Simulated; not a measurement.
# The cost of calculations on C4H10BNO

C4H10BNO has 17 atoms, and is taken here with a charge of −1 and with spin multiplicity 2. A run at the B97/x2c-TZVPPall level (357 basis functions) took 64 s, on 4 threads of an Arm Neoverse V2. Every run below took under five minutes.

Neighbour distances include: C–N 1.15 Å, B–O 1.37 Å, C–C 1.45 Å, B–C 1.57 Å. No bond of normal length joins C2H3N and C2H7BO, which come within 2.52 Å. Single points with forces, computed with an electronic-structure code. Settings: unrestricted. Hardware for each run: 4 threads of an Arm Neoverse V2.
- wPBEh (def2-TZVPP, 357 functions): 44 s; energy −313.03657 hartree
- B97 (x2c-TZVPPall, 357 functions): 64 s; energy −313.42857 hartree

No cost ratio is given, since the runs differ in settings.

The B97/x2c-TZVPPall run was launched with `dft run in.yaml --threads 4 --pin off --events-out ev --progress --plain --max-ram 11315MiB`.

Each time is the wall time of a single run on a host shared with other jobs, which makes it rough. The program was a development build of December 2026, and later builds may differ in speed. Unless noted, its times include a search for a lower state from other starts. The results hold for the settings shown, and need not be converged.
